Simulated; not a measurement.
CH5BrClNSi at 11 levels of theory: results, times and hardware

CH5BrClNSi (SMILES C[Si](N)(Cl)Br) has 10 atoms, and is taken here as neutral and with spin multiplicity 1. A run at the CCSD(T)/def2-TZVPP level (264 basis functions) took 5.1 min, on 4 threads of an Arm Neoverse V1.

Neighbour distances include: Si–Br 2.22 Å, Si–Cl 2.07 Å, Si–N 1.70 Å, Si–C 1.85 Å. Single points, computed with an electronic-structure code. Each run used 4 threads of an Arm Neoverse V1.

Method     Basis                       Energy (hartree)  Correlation energy (hartree)  HOMO–LUMO gap (eV)  Dipole (D)  Wall time  Notes
LDA        def2-TZVPP (264 functions)  −3412.90374       –                             6.02                –           1.7 s
BLYP-D4    def2-TZVPP (264 functions)  −3419.93164       –                             6.03                –           2.7 s
B97M-V     def2-TZVPP (264 functions)  −3419.28037       –                             6.92                –           13 s
r²SCAN-D4  def2-TZVPP (264 functions)  −3419.82027       –                             6.84                2.52        6.5 s      also forces
BHLYP-D4   def2-TZVPP (264 functions)  −3419.89024       –                             10.51               –           5.5 s
HSE06-D4   def2-TZVPP (264 functions)  −3419.25202       –                             7.70                –           5.5 s
PBE0-D4    def2-TZVPP (264 functions)  −3419.26768       –                             8.48                –           4.7 s
B2PLYP     def2-TZVPP (264 functions)  −3419.22637       –                             –                   –           8.0 s      21 frozen orbitals
MP2        def2-QZVPP (493 functions)  −3417.73058       −1.34897                      –                   –           32 s       21 frozen orbitals
RPA@PBE    def2-TZVPP (264 functions)  −3417.79967       −1.55440                      –                   –           6.0 s      21 frozen orbitals
CCSD(T)    def2-TZVPP (264 functions)  −3417.36305       −1.05733                      –                   –           5.1 min    21 frozen orbitals

At the same numerical settings on the same kind of machine, B2PLYP/def2-TZVPP took about 4.7 times as long as LDA/def2-TZVPP, RPA@PBE/def2-TZVPP about 3.5 times and CCSD(T)/def2-TZVPP about 180 times. No ratio to LDA/def2-TZVPP is drawn for r²SCAN-D4/def2-TZVPP or MP2/def2-QZVPP, since the runs differ in settings.

The CCSD(T)/def2-TZVPP run was launched with:
    dft run in.yaml --threads 4 --pin off --events-out ev --progress --plain --max-ram 10444MiB

Each time is the wall time of a single run on a shared host, where other jobs can slow it. The program was a development build of December 2026, and later builds may differ in speed. Unless noted, its times include a search for a lower state from other starts. The results hold for the settings shown, and need not be converged.
